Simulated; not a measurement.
How long does r²SCAN take for Ru21N?

The system is a slab of composition Ru21N. A relaxation of the atoms at the r²SCAN level (22 atoms, 9×9×1 k mesh) needed 5.7 min, on 4 threads of an Intel Xeon Platinum 8488C (Sapphire Rapids).

Starting cell: 22 atoms, edges of 4.687, 4.687 and 30.246 Å, angles of 90°, 90° and 60°. Relaxations of the atoms, computed with an electronic-structure code. Further output: fields on a grid and field gradients. Settings: a 9×9×1 k mesh; no spin polarisation.

Method  Basis        Gap (eV)  Wall time  Hardware
LDA     PAW, 420 eV  none      6.0 min    4 threads, Arm Neoverse V1
PBE     PAW, 420 eV  none      4.4 min    4 threads, AMD EPYC 7R43 (Zen 3)
r²SCAN  PAW, 500 eV  none      5.7 min    4 threads, Intel Xeon Platinum 8488C (Sapphire Rapids)

No ratio to PBE is drawn for r²SCAN, since the runs differ in hardware and settings.

The r²SCAN run was launched with:
    dft run input.yaml --threads 4 --pin off --max-ram 10240MiB --backend cpu --events-out ev --progress --plain --runs-dir out

Times are wall-clock times, each measured once on a shared host, where other jobs can slow it. The times of the program are those of a development build of December 2026. The results hold for the settings shown, and need not be converged.
